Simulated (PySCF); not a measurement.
# The cost of calculations on C7H11Er

C7H11Er has 19 atoms, and is taken here as neutral and with spin multiplicity 1. A run at the M06-L level (186 basis functions) took 24 s in PySCF, on 4 threads of an Arm Neoverse V1, building on an earlier run. Every run below took under a minute.

Neighbour distances: Er–C 2.37 to 2.67 Å, C–C 1.41 to 1.42 Å, C–H 1.09 to 1.11 Å. Single points with forces, run with PySCF 2.14.0. Settings: Er lcecp-1-SVP with ECP57, C def2-SVP, H def2-SVP (186 functions); density fitting; 11 f electrons in the core, outside the multiplicity; started from an earlier run. Hardware for each run: 4 threads of an Arm Neoverse V1.

| Method | Energy (hartree) | HOMO–LUMO gap (eV) | Dipole (D) | Wall time |
| --- | --- | --- | --- | --- |
| M06-L | −311.38463 | 3.30 | 1.07 | 24 s |
| HF | −309.09049 | 9.69 | 1.56 | 6.9 s |

No ratio is drawn from the two times, because of a start from an earlier run.

The M06-L run was launched with `OMP_NUM_THREADS=4 python run.py`.

Each time is the wall time of a single run on a shared host, where other jobs can slow it. Results belong to these settings; their convergence is not shown here.
